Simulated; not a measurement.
# How long does PBE0 take for Ba5Se5?

Ba5Se5 has 10 atoms, and is taken here with a charge of +1 and with spin multiplicity 2. A run at the PBE0-D4/def2-SVP level (310 basis functions) finished in 39 s, on 6 threads of an Intel Xeon at 2.7 GHz, building on an earlier run.

Neighbour distances: Ba–Se 2.93 to 2.98 Å. Single points, run with an electronic-structure code. Settings: def2-SVP (310 functions); unrestricted; no search from other starts; core potential; started from an earlier run. Each run used 6 threads of an Intel Xeon at 2.7 GHz.
- BLYP-D4: 45 s; energy −12134.10500 hartree
- PBE-D4 (also forces): 45 s; energy −12132.32634 hartree
- r²SCAN-D4: 96 s; energy −12134.07141 hartree
- PBE0-D4: 39 s; energy −12132.60114 hartree

No ratio to PBE-D4 is drawn for r²SCAN-D4 or PBE0-D4, since the runs differ in settings.

The PBE0-D4 run was launched with `dft run in.yaml --threads 6 --pin off --events-out ev --progress --plain --max-ram 7833MiB`.

Each time is the wall time of a single run on a host shared with other jobs, which makes it rough. The program was a development build of December 2026, and later builds may differ in speed. Results belong to these settings; their convergence is not shown here.
